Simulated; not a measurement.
C5H8Ge at 3 levels of theory: results, times and hardware

C5H8Ge (SMILES C=CC#C[CH2][GeH3]) has 14 atoms, and is taken here as neutral and with spin multiplicity 1. A run at the CCSD(T)/def2-SVP level (142 basis functions) finished in 41 s, on 2 threads of an Intel Xeon Platinum 8259CL (Cascade Lake). Every run below took under a minute.

Neighbour distances: Ge–C 1.99 Å, C–C 1.22 to 1.45 Å, Ge–H 1.54 Å, C–H 1.09 to 1.10 Å. Single points, computed with an electronic-structure code. Each run used 2 threads of an Intel Xeon Platinum 8259CL (Cascade Lake).

Method   Basis                       Energy (hartree)  Correlation energy (hartree)  Wall time  Notes
MP2      def2-TZVPP (315 functions)  −2270.40477       −1.05680                      17 s       14 frozen orbitals
CCSD(T)  def2-SVP (142 functions)    −2269.84763       −0.97618                      41 s       14 frozen orbitals

No ratio is drawn from the two times, since the runs differ in settings.

Another geometry was used too. Neighbour distances: Ge–C 1.98 Å, C–C 1.20 to 1.44 Å, Ge–H 1.49 to 1.50 Å, C–H 1.08 to 1.09 Å. Single point, computed with an electronic-structure code. Settings: def2-SVP (142 functions); no search from other starts. r²SCAN-D4 took 2.8 s on 2 threads of an Intel Xeon Platinum 8259CL (Cascade Lake). Result: energy −2271.71893 hartree, HOMO–LUMO gap 4.53 eV.

The CCSD(T)/def2-SVP run was launched with:
    dft run input.yaml --threads 2 --pin off --max-ram 5220MiB --events-out events.jsonl --progress --plain --runs-dir runs

Each time is the wall time of a single run on a host shared with other jobs, which makes it rough. The times of the program are those of a development build of December 2026. Unless noted, its times include a search for a lower state from other starts. The results hold for the settings shown, and need not be converged.
